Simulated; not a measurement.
# What LDA and CCSD(T) cost for C8H18O

C8H18O (SMILES CCCCOCCCC) has 27 atoms, and is taken here as neutral and with spin multiplicity 1. A run at the CCSD(T)/def2-TZVPP level (531 basis functions) needed 62 s, on one NVIDIA H100 GPU and 5 threads of an AMD EPYC 7R13 (Zen 3).

Neighbour distances: C–O 1.41 Å, C–C 1.52 Å, C–H 1.09 to 1.10 Å. Single points, computed with an electronic-structure code. Hardware for each run: one NVIDIA H100 GPU and 5 threads of an AMD EPYC 7R13 (Zen 3).

| Method | Basis | Energy (hartree) | Correlation energy (hartree) | HOMO–LUMO gap (eV) | Dipole (D) | Wall time | Notes |
| --- | --- | --- | --- | --- | --- | --- | --- |
| LDA | def2-TZVPP (531 functions) | −387.51158 | – | 5.76 | – | 9.5 s |  |
| BLYP-D4 | def2-TZVPP (531 functions) | −390.88496 | – | 5.73 | – | 11 s |  |
| B97M-V | def2-TZVPP (531 functions) | −391.04455 | – | 6.45 | – | 8.0 s |  |
| r²SCAN-D4 | def2-TZVPP (531 functions) | −390.82129 | – | 6.79 | 1.25 | 8.0 s | also forces |
| CAM-B3LYP-D4 | def2-TZVPP (531 functions) | −390.86250 | – | 10.35 | – | 9.5 s |  |
| HSE06-D4 | def2-TZVPP (531 functions) | −390.57481 | – | 7.37 | – | 11 s |  |
| PBE0-D4 | def2-TZVPP (531 functions) | −390.59992 | – | 8.15 | – | 9.5 s |  |
| B2PLYP | def2-TZVPP (531 functions) | −390.69646 | – | – | – | 9.0 s | 9 frozen orbitals |
| MP2 | def2-QZVPP (1053 functions) | −390.19342 | −1.74596 | – | – | 18 s | 9 frozen orbitals |
| RPA@PBE | def2-TZVPP (531 functions) | −391.07428 | −2.73350 | – | – | 22 s | 9 frozen orbitals |
| CCSD(T) | def2-TZVPP (531 functions) | −390.22825 | −1.79917 | – | – | 62 s | 9 frozen orbitals |

No ratio to LDA/def2-TZVPP is drawn for the higher levels, because of different settings or a GPU on a shared host. A busy host probably lengthened several of these runs.

The CCSD(T)/def2-TZVPP run was launched with `dft run in.yaml --threads 5 --pin off --events-out ev --progress --plain --max-ram 66560MiB --backend cuda --devices 0, --max-vram 37GiB`.

Times are wall-clock times, each measured once on a host shared with other jobs, which makes it rough. Other jobs may have used the GPU too. The times of the program are those of a development build of December 2026. Unless noted, its times include a search for a lower state from other starts. The results hold for the settings shown, and need not be converged.
